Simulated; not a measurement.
# Pb5Sn19O48: results and run times by method

The system is a periodic cell of composition Pb5Sn19O48. A run at the HSE06 level (72 atoms, 1×1×1 k mesh) took 17 s, on one NVIDIA GB200 GPU and 8 threads of an Arm Neoverse V2. Every run below took under a minute.

Cell: 72 atoms, space group P1, edges of 9.629, 9.628 and 9.757 Å, angles of 90°, 12.56 Å³ per atom. Single point with forces, populations and analysis of states, computed with an electronic-structure code. Settings: plane waves to 420 eV with PAW; a 1×1×1 k mesh; no spin polarisation. HSE06 took 17 s on one NVIDIA GB200 GPU and 8 threads of an Arm Neoverse V2. Result: gap 1.96 eV, largest force 0.194 eV/Å.

Starting cell: 72 atoms, space group P1, edges of 9.625, 9.625 and 9.749 Å, angles of 90°, 12.54 Å³ per atom. Relaxation of the atoms and part of the cell, computed with an electronic-structure code. Further output: populations. Settings: plane waves to 420 eV with PAW; a 1×1×1 shifted k mesh; no spin polarisation; symmetry off. PBEsol took 5.4 s on one NVIDIA GB200 GPU and 8 threads of an Arm Neoverse V2. Result: relaxed volume 12.56 Å³/atom, gap 1.56 eV.

The HSE06 run was launched with `dft run in.yaml --threads 8 --pin off --max-ram 118750MiB --runs-dir r --events-out ev --progress --plain --backend cuda --devices 0, --max-vram 170GiB`.

Times are wall-clock times, each measured once on a shared host, where other jobs can slow it. Other jobs may have used the GPU too. The times of the program are those of a development build of December 2026. Gaps are read on the k mesh, which can miss the band edges. Results belong to these settings; their convergence is not shown here.
